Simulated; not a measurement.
Timings for C3H4LiMg: HF and r²SCAN

C3H4LiMg (SMILES C[C][C]1[Li][MgH]1) has 9 atoms, and is taken here as neutral and with spin multiplicity 2. A run at the r²SCAN-D4/def2-SVP level (89 basis functions) finished in 6.3 s, on 2 threads of an Arm Neoverse N1.

Neighbour distances include: Mg–C 2.39 Å, Li–Mg 2.61 Å, C–C 1.22 to 1.46 Å, Li–C 2.00 Å. Single points, computed with an electronic-structure code. Settings: unrestricted. Each run used 2 threads of an Arm Neoverse N1.

Method     Basis                    Energy (hartree)  Wall time  Notes
r²SCAN-D4  def2-SVP (89 functions)  −323.97547        6.3 s      no search from other starts
HF         STO-3G (33 functions)    −318.92091        0.61 s

No cost ratio is given, since the runs differ in settings.

The r²SCAN-D4/def2-SVP run was launched with:
    dft run input.yaml --threads 2 --pin off --max-ram 4350MiB --events-out events.jsonl --progress --plain --runs-dir runs

Times are wall-clock times, each measured once on a shared host, where other jobs can slow it. The program was a development build of December 2026, and later builds may differ in speed. Unless noted, its times include a search for a lower state from other starts. Results belong to these settings; their convergence is not shown here.
